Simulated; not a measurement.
# BSi2: results and run times by method

BSi2 has 3 atoms, and is taken here as neutral and with spin multiplicity 2. A run at the CCSD(T)/def2-TZVPP level (115 basis functions) took 2.7 s, on 4 threads of an Arm Neoverse V1, building on an earlier run. Every run below took under ten seconds.

Neighbour distances: Si–Si 2.17 Å, B–Si 1.84 Å. Single points, run with an electronic-structure code. Settings: unrestricted; no search from other starts; started from an earlier run. Each one ran with 4 threads of an Arm Neoverse V1.
- PBE-D4 (def2-TZVP, 105 functions; also forces): 1.0 s; energy −603.30487 hartree, dipole 0.71 D
- r²SCAN-D4 (def2-TZVP, 105 functions): 2.0 s; energy −603.56126 hartree
- CAM-B3LYP-D4 (def2-TZVP, 105 functions): 1.1 s; energy −603.59842 hartree
- HSE06-D4 (def2-TZVP, 105 functions): 1.1 s; energy −603.33387 hartree
- PBE0-D4 (def2-TZVP, 105 functions): 0.60 s; energy −603.34767 hartree
- CCSD(T) (def2-TZVPP, 115 functions; 11 frozen orbitals): 2.7 s; energy −602.65623 hartree, correlation energy −0.28581 hartree

No ratio to PBE-D4/def2-TZVP is drawn for the higher levels, since the runs differ in settings. ⟨S²⟩ of the unrestricted determinant reaches 2.34, against 0.75 for a pure spin state. The T1 diagnostic reaches 0.079, so coupled cluster is less dependable here than usual.

The CCSD(T)/def2-TZVPP run was launched with `dft run in.yaml --threads 4 --pin off --events-out ev --progress --plain --max-ram 3916MiB`.

Times are wall-clock times, each measured once on a shared host, where other jobs can slow it. The times of the program are those of a development build of December 2026. The results hold for the settings shown, and need not be converged.
